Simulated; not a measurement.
# AlSi2H4F: results and run times by method

AlSi2H4F has 8 atoms, and is taken here as neutral and with spin multiplicity 1. A run at the r²SCAN-D4/def2-SVP level (88 basis functions) finished in 4.8 s, on 1 thread of an Intel Xeon at 2.5 GHz (Skylake/Cascade Lake). Every run below took under ten seconds.

Neighbour distances include: Si–Si 2.31 Å, Al–Si 2.55 to 2.78 Å, Al–F 1.66 Å, Si–H 1.52 Å. Single points, run with an electronic-structure code. Hardware for each run: 1 thread of an Intel Xeon at 2.5 GHz (Skylake/Cascade Lake).

| Method | Basis | Energy (hartree) | HOMO–LUMO gap (eV) | Wall time | Notes |
| --- | --- | --- | --- | --- | --- |
| r²SCAN-D4 | def2-SVP (88 functions) | −923.11525 | 1.14 | 4.8 s | no search from other starts |
| HF | STO-3G (36 functions) | −910.39305 | – | 0.60 s |  |

No cost ratio is given, since the runs differ in settings.

The r²SCAN-D4/def2-SVP run was launched with `dft run input.yaml --threads 1 --pin off --max-ram 2610MiB --events-out events.jsonl --progress --plain --runs-dir runs`.

Each time is the wall time of a single run on a shared host, where other jobs can slow it. The program was a development build of December 2026, and later builds may differ in speed. Unless noted, its times include a search for a lower state from other starts. The results hold for the settings shown, and need not be converged.
